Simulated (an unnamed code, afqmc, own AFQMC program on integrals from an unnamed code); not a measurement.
# Timings for CH4AlBrS: PBE and more

CH4AlBrS has 8 atoms, and is taken here as neutral and with spin multiplicity 1.

Neighbour distances include: Al–Br 2.26 Å, Al–S 2.18 Å, Al–C 1.94 Å, S–H 1.35 Å. Single points, run with the unnamed code.

| Method | Basis | Energy (hartree) | Correlation energy (hartree) | Wall time | Hardware | Notes |
| --- | --- | --- | --- | --- | --- | --- |
| PBE | def2-TZVP (177 functions) | −3254.69722 | – | 6.5 s | 1 thread, AMD EPYC 7R13 (Zen 3) | unrestricted |
| r²SCAN | def2-TZVP (177 functions) | −3255.36159 | – | 14 s | 1 thread, AMD EPYC 7R13 (Zen 3) | unrestricted |
| HF | def2-TZVP (177 functions) | −3252.23218 | – | 4.3 s | 1 × NVIDIA H100 + 1 thread, AMD EPYC 7R13 (Zen 3) | unrestricted |
| B3LYP | def2-TZVP (177 functions) | −3255.52484 | – | 10 s | 1 thread, AMD EPYC 7R13 (Zen 3) | unrestricted |
| PBE0 | def2-TZVP (177 functions) | −3254.85273 | – | 11 s | 1 thread, AMD EPYC 7R13 (Zen 3) | unrestricted |
| ωB97M-V | def2-TZVP (177 functions) | −3255.24635 | – | 31 s | 1 thread, AMD EPYC 7R13 (Zen 3) | unrestricted |
| B2PLYP | def2-TZVP (177 functions) | −3254.74849 | – | 13 s | 1 thread, AMD EPYC 7R13 (Zen 3) | 25 frozen orbitals; unrestricted |
| CCSD(T) | def2-TZVPP (219 functions) | −3252.90019 | −0.66606 | 1.8 s | 1 × NVIDIA H100 + 1 thread, AMD EPYC 7R13 (Zen 3) | 25 frozen orbitals |
| CCSD(T) | def2-QZVPP (406 functions) | −3253.01894 | −0.71561 | 21 s | 1 × NVIDIA H100 + 1 thread, AMD EPYC 7R13 (Zen 3) | 25 frozen orbitals |

No ratio to PBE/def2-TZVP is drawn for the higher levels, because of different hardware or settings or searches for a lower state.

The geometry is the same as above. Single point, run with afqmc (an in-house AFQMC program). Settings: def2-TZVP (177 functions); 24 correlated electrons; integrals made beforehand; AFQMC/CISD (phaseless, with the CISD trial state; statistical error 0.58 millihartree). Result: energy −3252.88602 hartree.

Neighbour distances at the start include: Al–Br 2.32 Å, Al–S 2.24 Å, Al–C 1.96 Å, S–H 1.45 Å. Geometry optimisation, run with the unnamed code. Settings: def2-SVP (102 functions). PBE0 took 40 s on one NVIDIA H100 GPU and 1 thread of an AMD EPYC 7R13 (Zen 3). Result: energy −3254.27359 hartree, dipole 2.77 D.

The AFQMC/CISD/def2-TZVP run was launched with `afqmc ham --method phaseless --trial cisd --walkers 800 --populations 20 --least-time 60 --time-step 0.005 --steps-per-block 50 --equilibration-blocks 28 --max-blocks 4000 --target-error 0.0003 --factor-cut 1e-05 --seed 5798 --release-times 0.21,0.42,0.63,0.9 --release-step 0.03 --release-every 5 --taylor-order 6`.

Times are wall-clock times, each measured once on a shared host, where other jobs can slow it. Other jobs may have used the GPU too. The unnamed code was a development build of December 2026, and later builds may differ in speed. Unless noted, its times include a search for a lower state from other starts. Results belong to these settings; their convergence is not shown here.
